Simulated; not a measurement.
# Timings for Cu2GeCl4: PBE and r²SCAN

The system is a crystal of composition Cu2GeCl4. A run at the r²SCAN level (14 atoms, 4×2×8 k mesh) finished in 5.8 min, on 1 thread of an Arm Neoverse N1.

Starting cell: 14 atoms, space group Pbam, edges of 6.668, 13.182 and 3.908 Å, angles of 90°, 24.53 Å³ per atom. Relaxation of cell and atoms, computed with an electronic-structure code. Settings: plane waves to 420 eV with PAW; a 4×2×8 k mesh; no spin polarisation. PBE took 5.0 min on 4 threads of an Arm Neoverse N1. Result: relaxed volume 25.90 Å³/atom, gap 1.69 eV.

Another cell: 14 atoms, space group Pbam, edges of 6.654, 14.023 and 3.886 Å, angles of 90°, 25.90 Å³ per atom. Single point with forces and stress, computed with an electronic-structure code. Settings: plane waves to 500 eV with PAW; a 4×2×8 k mesh; no spin polarisation. r²SCAN took 5.8 min on 1 thread of an Arm Neoverse N1. Result: gap 1.95 eV, pressure −1.3 GPa, largest force 0.088 eV/Å.

The r²SCAN run was launched with `dft run input.yaml --threads 1 --pin off --max-ram 2560MiB --backend cpu --events-out ev --progress --plain --runs-dir out`.

Each time is the wall time of a single run on a shared host, where other jobs can slow it. The times of the program are those of a development build of December 2026. Gaps are read on the k mesh, which can miss the band edges. Results belong to these settings; their convergence is not shown here.
